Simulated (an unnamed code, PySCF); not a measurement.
# Timings for C6H2F2O: r²SCAN, CCSD(T) and more

C6H2F2O (SMILES O=CC#CC#CC(F)F) has 11 atoms, and is taken here as neutral and with spin multiplicity 1. A run at the CCSD(T)/def2-SVP level (136 basis functions) needed 35 s in the unnamed code, on 4 threads of an Arm Neoverse V1.

Neighbour distances: C–F 1.36 Å, C–O 1.21 Å, C–C 1.22 to 1.47 Å, C–H 1.11 to 1.12 Å. Single points, run with the unnamed code. Each run used 4 threads of an Arm Neoverse V1.

| Method | Basis | Energy (hartree) | Correlation energy (hartree) | Wall time | Notes |
| --- | --- | --- | --- | --- | --- |
| MP2 | def2-TZVPP (307 functions) | −503.78765 | −1.62455 | 9.0 s | 9 frozen orbitals |
| CCSD(T) | def2-SVP (136 functions) | −502.93456 | −1.36938 | 35 s | 9 frozen orbitals |

No cost ratio is given, since the runs differ in settings.

Another geometry was used too. Neighbour distances: C–F 1.36 Å, C–O 1.20 Å, C–C 1.21 to 1.45 Å, C–H 1.10 to 1.11 Å. NMR calculation, computed with PySCF 2.14.0 (with in-house routines). Settings: pcSseg-1 (163 functions); density fitting; continuum solvent, cyclohexane; PBE0. Result: mean C shielding 82.8 ppm, mean H shielding 23.49 ppm, HOMO–LUMO gap 5.32 eV.

Neighbour distances: C–F 1.36 Å, C–O 1.20 Å, C–C 1.21 to 1.45 Å, C–H 1.10 to 1.11 Å. Single point, run with the unnamed code. Settings: def2-SVP (136 functions); no search from other starts. r²SCAN-D4 took 1.6 s on 4 threads of an Arm Neoverse V1. Result: energy −503.95500 hartree.

The CCSD(T)/def2-SVP run was launched with `dft run input.yaml --threads 4 --pin off --max-ram 7830MiB --events-out events.jsonl --progress --plain --runs-dir runs`.

Each time is the wall time of a single run on a host shared with other jobs, which makes it rough. The times of the unnamed code are those of a development build of December 2026. Unless noted, its times include a search for a lower state from other starts. Results belong to these settings; their convergence is not shown here.
